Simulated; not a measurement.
# Sr6S5 at 5 levels of theory: results, times and hardware

Sr6S5 has 11 atoms, and is taken here as neutral and with spin multiplicity 1. A run at the MP2/def2-SVP level (228 basis functions) needed 50 s, on 4 threads of an Intel Xeon at 2.5 GHz, building on an earlier run.

Neighbour distances: Sr–Sr 3.63 to 4.14 Å, Sr–S 2.77 to 3.14 Å. Single points, computed with an electronic-structure code. Settings: no search from other starts; core potential; started from an earlier run. Each run used 4 threads of an Intel Xeon at 2.5 GHz.

| Method | Basis | Energy (hartree) | Correlation energy (hartree) | HOMO–LUMO gap (eV) | Wall time | Notes |
| --- | --- | --- | --- | --- | --- | --- |
| LDA | def2-TZVP (383 functions) | −2168.59941 | – | 0.39 | 26 s |  |
| PBE-D4 | def2-TZVP (383 functions) | −2175.18274 | – | 0.36 | 35 s |  |
| r²SCAN-D4 | def2-TZVP (383 functions) | −2175.98409 | – | 0.34 | 73 s |  |
| PBE0-D4 | def2-TZVP (383 functions) | −2175.30245 | – | 0.89 | 93 s |  |
| MP2 | def2-SVP (228 functions) | −2171.05117 | −1.19447 | – | 50 s | 25 frozen orbitals |

No ratio to PBE-D4/def2-TZVP is drawn for r²SCAN-D4/def2-TZVP, PBE0-D4/def2-TZVP or MP2/def2-SVP, because of different settings or a start from an earlier run.

The MP2/def2-SVP run was launched with `dft run in.yaml --threads 4 --pin off --events-out ev --progress --plain --max-ram 6963MiB`.

Times are wall-clock times, each measured once on a host shared with other jobs, which makes it rough. The program was a development build of December 2026, and later builds may differ in speed. Results belong to these settings; their convergence is not shown here.
